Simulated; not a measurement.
# Timings for SiH4SeSO: HF and PBE0

SiH4SeSO (SMILES O[SiH](S)[SeH]) has 8 atoms, and is taken here as neutral and with spin multiplicity 1. A geometry optimisation at the PBE0-D4/def2-TZVP level (177 basis functions) finished in 1.9 min, on 1 thread of an Arm Neoverse V1. Every run below took under five minutes.

Neighbour distances at the start include: Si–Se 2.30 Å, Si–S 2.16 Å, Si–O 1.67 Å, Se–H 1.49 Å. Geometry optimisations, run with an electronic-structure code. Settings: def2-TZVP (177 functions).

| Method | Energy (hartree) | Dipole (D) | Wall time | Hardware |
| --- | --- | --- | --- | --- |
| HF | −3163.67315 | 0.78 | 1.8 min | 1 thread, Arm Neoverse V2 |
| PBE0-D4 | −3166.41779 | 0.81 | 1.9 min | 1 thread, Arm Neoverse V1 |

No ratio is drawn from the two times, since the runs differ in hardware.

The PBE0-D4 run was launched with `dft run input.yaml --threads 1 --pin off --max-ram 2560MiB --backend cpu --events-out ev --progress --plain --runs-dir out`.

Each time is the wall time of a single run on a shared host, where other jobs can slow it. The times of the program are those of a development build of December 2026. Unless noted, its times include a search for a lower state from other starts. Results belong to these settings; their convergence is not shown here.
